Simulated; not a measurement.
# What PBE and r²SCAN0 cost for CH6AsOSb

CH6AsOSb (SMILES C[AsH][SbH][OH]) has 10 atoms, and is taken here as neutral and with spin multiplicity 1. A geometry optimisation at the r²SCAN0-D4/def2-SVP level (116 basis functions) took 2.8 min, on 1 thread of an Arm Neoverse V1. Every run below took under five minutes.

Neighbour distances at the start include: Sb–As 2.68 Å, Sb–O 2.04 Å, C–As 2.01 Å, Sb–H 1.74 Å. Geometry optimisations, run with an electronic-structure code. Settings: def2-SVP (116 functions); core potential. Each one ran with 1 thread of an Arm Neoverse V1.
- PBE-D4: 23 s; energy −2592.23160 hartree, dipole 2.20 D
- r²SCAN0-D4: 2.8 min; energy −2592.66738 hartree, dipole 2.41 D

No ratio is drawn from the two times, because of possibly different numbers of steps.

The r²SCAN0-D4 run was launched with `dft run input.yaml --threads 1 --pin off --max-ram 2560MiB --backend cpu --events-out ev --progress --plain --runs-dir out`.

Times are wall-clock times, each measured once on a host shared with other jobs, which makes it rough. The program was a development build of December 2026, and later builds may differ in speed. Unless noted, its times include a search for a lower state from other starts. Results belong to these settings; their convergence is not shown here.
